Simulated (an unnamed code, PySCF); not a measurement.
# How long does CCSD(T) take for TiSiH4O4F4?

TiSiH4O4F4 has 14 atoms, and is taken here as neutral and with spin multiplicity 1.

Neighbour distances include: Ti–Si 3.13 Å, Ti–F 2.13 Å, Ti–O 1.76 to 2.04 Å, Si–F 1.61 to 1.79 Å. Single points, computed with the unnamed code. Settings: def2-TZVPP.

| Method | Energy (hartree) | Dipole (D) | Wall time | Hardware | Notes |
| --- | --- | --- | --- | --- | --- |
| LDA | −1834.66871 | 4.06 | 2.1 s | 8 threads, Intel Xeon 6975P-C (Granite Rapids) | also forces |
| PBE-D4 | −1841.45607 | 4.04 | 3.0 s | 8 threads, Intel Xeon 6975P-C (Granite Rapids) | also forces |
| B97M-V | −1841.97627 | 4.05 | 7.8 s | 8 threads, Intel Xeon 6975P-C (Granite Rapids) | also forces |
| r²SCAN-D4 | −1842.15997 | 4.07 | 4.7 s | 8 threads, Intel Xeon 6975P-C (Granite Rapids) | also forces |
| B3LYP-D4 | −1842.54964 | 4.03 | 6.4 s | 8 threads, Intel Xeon 6975P-C (Granite Rapids) | also forces |
| PBE0-D4 | −1841.47452 | 4.03 | 6.2 s | 8 threads, Intel Xeon 6975P-C (Granite Rapids) | also forces |
| ωB97M-V | −1842.24229 | 3.98 | 12 s | 8 threads, Intel Xeon 6975P-C (Granite Rapids) | also forces |
| B2PLYP | −1841.82584 | – | 9.6 s | 8 threads, Intel Xeon 6975P-C (Granite Rapids) |  |
| MP2 | −1840.24140 | – | 6.2 s | 8 threads, Intel Xeon 6975P-C (Granite Rapids) |  |
| CCSD(T) | −1840.33732 | – | 43 s | 1 × NVIDIA H100 + 2 threads, AMD EPYC 7R13 (Zen 3) |  |

With matching settings and hardware, r²SCAN-D4 took about 1.6 times as long as PBE-D4, and ωB97M-V about 3.9 times. No ratio to PBE-D4 is drawn for B2PLYP, MP2 or CCSD(T), since the runs differ in hardware or settings.

Neighbour distances include: Ti–Si 3.13 Å, Ti–F 2.13 Å, Ti–O 1.76 to 2.04 Å, Si–F 1.61 to 1.79 Å. Single points, computed with PySCF 2.14.0. Settings: density fitting. Hardware for each run: 4 threads of an Intel Xeon Platinum 8375C (Ice Lake).

| Method | Basis | Energy (hartree) | Correlation energy (hartree) | HOMO–LUMO gap (eV) | Dipole (D) | Notes |
| --- | --- | --- | --- | --- | --- | --- |
| PBE-D4 | def2-TZVPP (410 functions) | −1841.45633 | – | 4.78 | 3.95 |  |
| r²SCAN-D4 | def2-TZVPP (410 functions) | −1842.16028 | – | 5.24 | 3.97 |  |
| ωB97M-V | def2-TZVPP (410 functions) | −1842.24248 | – | 12.24 | 3.88 |  |
| PBE-QIDH | def2-TZVPP (410 functions) | −1841.19126 | – | – | – | 18 frozen orbitals |
| MP2 | def2-TZVPP (410 functions) | −1840.24079 | −2.52634 | – | – | 18 frozen orbitals |
| CCSD(T) | def2-SVP (181 functions) | −1838.55663 | −1.98045 | – | – | 18 frozen orbitals |

The CCSD(T)/def2-SVP run was launched with `python input.py`.

Each time is the wall time of a single run on a host shared with other jobs, which makes it rough. Other jobs may have used the GPU too. The times of the unnamed code are those of a development build of December 2026. Unless noted, its times include a search for a lower state from other starts. Results belong to these settings; their convergence is not shown here.
